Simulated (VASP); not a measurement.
# Timings for CdF: PBE and revTPSS

The system is a crystal of composition CdF. A relaxation of cell and atoms at the revTPSS level (2 atoms, 9×9×9 k mesh) needed 6.0 min in VASP, with 1 MPI rank on an Intel Xeon Platinum 8259CL (Cascade Lake).

Starting cell: 2 atoms, space group Fm-3m, edges of 3.580 Å, angles of 60°, 16.22 Å³ per atom. Relaxations of cell and atoms, computed with VASP 6.6.1. Settings: plane waves to 600 eV with PAW (Cd, F); a 9×9×9 k mesh; no spin polarisation.
- PBE: 45 s with 1 MPI rank on an Intel Xeon Platinum 8488C (Sapphire Rapids); relaxed volume 17.38 Å³/atom, no gap
- revTPSS: 6.0 min with 1 MPI rank on an Intel Xeon Platinum 8259CL (Cascade Lake); relaxed volume 16.30 Å³/atom, no gap

No cost ratio is given, since the runs differ in hardware and settings. The cell relaxes to 16.30 Å³ per atom with revTPSS, against 17.38 with PBE.

The revTPSS run was launched with `mpirun -np 1 vasp_std > vasp.out`.

Times are wall-clock times, each measured once on a shared host, where other jobs can slow it. Results belong to these settings; their convergence is not shown here.
